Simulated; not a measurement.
# MgAsH at 10 levels of theory: results, times and hardware

MgAsH has 3 atoms, and is taken here as neutral and with spin multiplicity 1. A run at the CCSD(T)/def2-QZVPP level (182 basis functions) took 26 s, on 1 thread of an Arm Neoverse V2. Every run below took under five minutes.

Neighbour distances: Mg–As 2.55 Å, Mg–H 1.70 Å. Single points, computed with an electronic-structure code. Settings: def2-QZVPP (182 functions). Hardware for each run: 1 thread of an Arm Neoverse V2.

| Method | Energy (hartree) | Correlation energy (hartree) | Wall time | Notes |
| --- | --- | --- | --- | --- |
| BLYP | −2436.61545 | – | 37 s | unrestricted |
| PBE | −2436.09217 | – | 36 s | unrestricted |
| B97M-V | −2436.09677 | – | 1.9 min | unrestricted |
| r²SCAN | −2436.51793 | – | 70 s | unrestricted |
| HF | −2434.42494 | – | 18 s | unrestricted |
| B3LYP | −2436.62354 | – | 46 s | unrestricted |
| PBE0 | −2436.17528 | – | 30 s | unrestricted |
| ωB97M-V | −2436.41285 | – | 94 s | unrestricted |
| B2PLYP | −2436.02781 | – | 31 s | 19 frozen orbitals; unrestricted |
| CCSD(T) | −2434.56837 | −0.19223 | 26 s | 19 frozen orbitals |

No ratio to PBE is drawn for the higher levels, because of different settings or searches for a lower state. ⟨S²⟩ of the unrestricted determinant reaches 1.03, against 0.00 for a pure spin state.

The CCSD(T) run was launched with `dft run in.yaml --threads 1 --pin off --events-out ev --progress --plain --max-ram 2393MiB`.

Times are wall-clock times, each measured once on a host shared with other jobs, which makes it rough. The times of the program are those of a development build of December 2026. Unless noted, its times include a search for a lower state from other starts. Results belong to these settings; their convergence is not shown here.
